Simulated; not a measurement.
# How long does r²SCAN take for C3H8BP?

C3H8BP (SMILES [BH3-][PH+](C)C#C) has 13 atoms, and is taken here as neutral and with spin multiplicity 1. A run at the r²SCAN-D4/def2-SVP level (114 basis functions) took 2.2 s, on 2 threads of an Intel Xeon at 2.7 GHz. Every run below took under ten seconds.

Neighbour distances include: C–P 1.76 to 1.83 Å, B–P 1.91 Å, C–C 1.20 Å, P–H 1.40 Å. Single points, computed with an electronic-structure code. Each one ran with 2 threads of an Intel Xeon at 2.7 GHz.

| Method | Basis | Energy (hartree) | Wall time | Notes |
| --- | --- | --- | --- | --- |
| r²SCAN-D4 | def2-SVP (114 functions) | −484.91511 | 2.2 s | no search from other starts |
| HF | STO-3G (37 functions) | −478.07156 | 0.35 s |  |

No ratio is drawn from the two times, since the runs differ in settings.

The r²SCAN-D4/def2-SVP run was launched with `dft run input.yaml --threads 2 --pin off --max-ram 4350MiB --events-out events.jsonl --progress --plain --runs-dir runs`.

Each time is the wall time of a single run on a shared host, where other jobs can slow it. The times of the program are those of a development build of December 2026. Unless noted, its times include a search for a lower state from other starts. Results belong to these settings; their convergence is not shown here.
